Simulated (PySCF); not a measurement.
# How long does PBE0 take for C3H8ClNOSi?

C3H8ClNOSi (SMILES CC(=O)N[SiH2]CCl) has 15 atoms, and is taken here as neutral and with spin multiplicity 1. An NMR calculation at the PBE0/pcSseg-1 level (173 basis functions) finished in 21 s in PySCF, on 1 thread of an Intel Xeon Platinum 8488C (Sapphire Rapids). Every run below took under a minute.

Neighbour distances include: C–Cl 1.78 Å, Si–N 1.75 Å, Si–C 1.91 Å, C–O 1.22 Å. NMR calculations with field gradients, computed with PySCF 2.14.0 (with in-house routines). Settings: density fitting. Hardware for each run: 1 thread of an Intel Xeon Platinum 8488C (Sapphire Rapids).
- OPBE (def2-SVPD, 218 functions): 40 s; mean C shielding 123.9 ppm, mean H shielding 28.32 ppm, HOMO–LUMO gap 5.38 eV
- PBE0 (pcSseg-1, 173 functions): 21 s; mean C shielding 108.8 ppm, mean H shielding 28.41 ppm, HOMO–LUMO gap 8.06 eV

No ratio is drawn from the two times, since the runs differ in settings.

Times are wall-clock times, each measured once on a shared host, where other jobs can slow it. The results hold for the settings shown, and need not be converged.
